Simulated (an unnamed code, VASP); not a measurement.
Timings for Ge6N2H4: r²SCAN

The system is a slab of composition Ge6N2H4. A relaxation of the atoms at the r²SCAN level (12 atoms, 9×9×1 k mesh) needed 7.3 min in the unnamed code, on 2 threads of an Intel Xeon 6975P-C (Granite Rapids).

Starting cell: 12 atoms, edges of 4.012, 4.012 and 26.190 Å, angles of 90°, 90° and 120°. Relaxation of the atoms, computed with the unnamed code. Further output: fields on a grid. Settings: plane waves to 500 eV with PAW (an earlier set); a 9×9×1 k mesh; no spin polarisation. r²SCAN took 7.3 min on 2 threads of an Intel Xeon 6975P-C (Granite Rapids). Result: gap 0.47 eV.

Another structure of this composition: 12 atoms, edges of 4.074, 4.074 and 26.304 Å, angles of 90°, 90° and 120°. Single point with forces, stress and fields on a grid, run with VASP 6.6.1. Settings: plane waves to 520 eV with PAW (Ge_d, H, N); a 9×9×1 k mesh; no spin polarisation; PBE. Result: gap 0.08 eV, largest force 0.043 eV/Å.

The r²SCAN run was launched with:
    dft run input.yaml --threads 2 --pin off --max-ram 5120MiB --backend cpu --events-out ev --progress --plain --runs-dir out

Times are wall-clock times, each measured once on a shared host, where other jobs can slow it. The unnamed code was a development build of December 2026, and later builds may differ in speed. Gaps lie between the cell's highest filled and lowest empty level on the k mesh. Results belong to these settings; their convergence is not shown here.
